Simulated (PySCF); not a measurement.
C6H6F4 at 3 levels of theory: results, times and hardware

C6H6F4 (SMILES CC#CCC(F)C(F)(F)F) has 16 atoms, and is taken here as neutral and with spin multiplicity 1. An NMR calculation at the PBE0/pcSseg-1 level (200 basis functions) needed 39 s in PySCF, on 1 thread of an Arm Neoverse V1. Every run below took under a minute.

Neighbour distances: C–F 1.34 to 1.37 Å, C–C 1.20 to 1.54 Å, C–H 1.09 to 1.10 Å. NMR calculations, computed with PySCF 2.14.0 (with in-house routines). Settings: density fitting.

Method  Basis                     Mean C shielding (ppm)  Mean H shielding (ppm)  HOMO–LUMO gap (eV)  Wall time  Hardware                   Notes
OLYP    STO-3G (56 functions)     178.8                   31.25                   6.82                6.5 s      1 thread, Arm Neoverse V1  continuum solvent, cyclohexane
PBE     6-311G** (216 functions)  116.7                   29.25                   6.40                45 s       1 thread, Arm Neoverse V2  also field gradients
PBE0    pcSseg-1 (200 functions)  117.2                   28.91                   8.69                39 s       1 thread, Arm Neoverse V1  also field gradients and fields on a grid

No ratio to PBE/6-311G** is drawn for PBE0/pcSseg-1, since the runs differ in hardware and settings.

Times are wall-clock times, each measured once on a host shared with other jobs, which makes it rough. Results belong to these settings; their convergence is not shown here.
